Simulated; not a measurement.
# What r²SCAN and CCSD(T) cost for MoCl5F

MoCl5F (SMILES [F][Mo]([Cl])([Cl])([Cl])([Cl])[Cl]) has 7 atoms, and is taken here as neutral and with spin multiplicity 3, which need not be its ground state. A run at the CCSD(T)/def2-SVP level (135 basis functions) needed 9.2 min, on 2 threads of an Arm Neoverse N1. Every run below took under ten minutes.

Neighbour distances: Mo–Cl 2.25 to 2.50 Å, Mo–F 1.82 Å. Single points, computed with an electronic-structure code. Settings: unrestricted; core potential. Each one ran with 2 threads of an Arm Neoverse N1.

| Method | Basis | Energy (hartree) | Correlation energy (hartree) | Wall time | Notes |
| --- | --- | --- | --- | --- | --- |
| MP2 | def2-TZVPP (297 functions) | −2466.43074 | −1.75749 | 8.7 min | 26 frozen orbitals |
| CCSD(T) | def2-SVP (135 functions) | −2465.04503 | −1.32347 | 9.2 min | 26 frozen orbitals |

No cost ratio is given, since the runs differ in settings.

Another geometry was used too. Neighbour distances: Mo–Cl 2.26 to 2.27 Å, Mo–F 1.85 Å. Single point with forces, run with an electronic-structure code. Settings: def2-mTZVPP (192 functions); unrestricted; core potential. B3LYP took 77 s on 4 threads of an Arm Neoverse V1. Result: energy −2469.35946 hartree, dipole 0.71 D.

Another geometry was used too. Neighbour distances: Mo–Cl 2.10 to 2.60 Å, Mo–F 1.76 Å. Single point, computed with an electronic-structure code. Settings: def2-SVP (135 functions); unrestricted; no search from other starts; core potential. r²SCAN-D4 took 20 s on 2 threads of an Arm Neoverse N1. Result: energy −2468.26065 hartree.

The CCSD(T)/def2-SVP run was launched with `dft run input.yaml --threads 2 --pin off --max-ram 6090MiB --events-out events.jsonl --progress --plain --runs-dir runs`.

Each time is the wall time of a single run on a host shared with other jobs, which makes it rough. The program was a development build of December 2026, and later builds may differ in speed. Unless noted, its times include a search for a lower state from other starts. Results belong to these settings; their convergence is not shown here.
